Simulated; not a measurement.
C3H7LiSn at 2 levels of theory: results, times and hardware

C3H7LiSn has 12 atoms, and is taken here as neutral and with spin multiplicity 1. A run at the r²SCAN-D4/def2-SVP level (112 basis functions) needed 2.6 s, on 2 threads of an Arm Neoverse V1. Every run below took under ten seconds.

Neighbour distances include: Sn–C 2.28 Å, Li–Sn 2.80 Å, C–C 1.33 to 1.50 Å, Li–C 2.26 to 2.36 Å. Single points, computed with an electronic-structure code. Each one ran with 2 threads of an Arm Neoverse V1.

Method     Basis                     Energy (hartree)  Wall time  Notes
r²SCAN-D4  def2-SVP (112 functions)  −340.20104        2.6 s      no search from other starts; core potential
HF         STO-3G (54 functions)     −6086.84901       0.52 s

No ratio is drawn from the two times, since the runs differ in settings.

The r²SCAN-D4/def2-SVP run was launched with:
    dft run input.yaml --threads 2 --pin off --max-ram 4350MiB --events-out events.jsonl --progress --plain --runs-dir runs

Each time is the wall time of a single run on a shared host, where other jobs can slow it. The times of the program are those of a development build of December 2026. Unless noted, its times include a search for a lower state from other starts. Results belong to these settings; their convergence is not shown here.
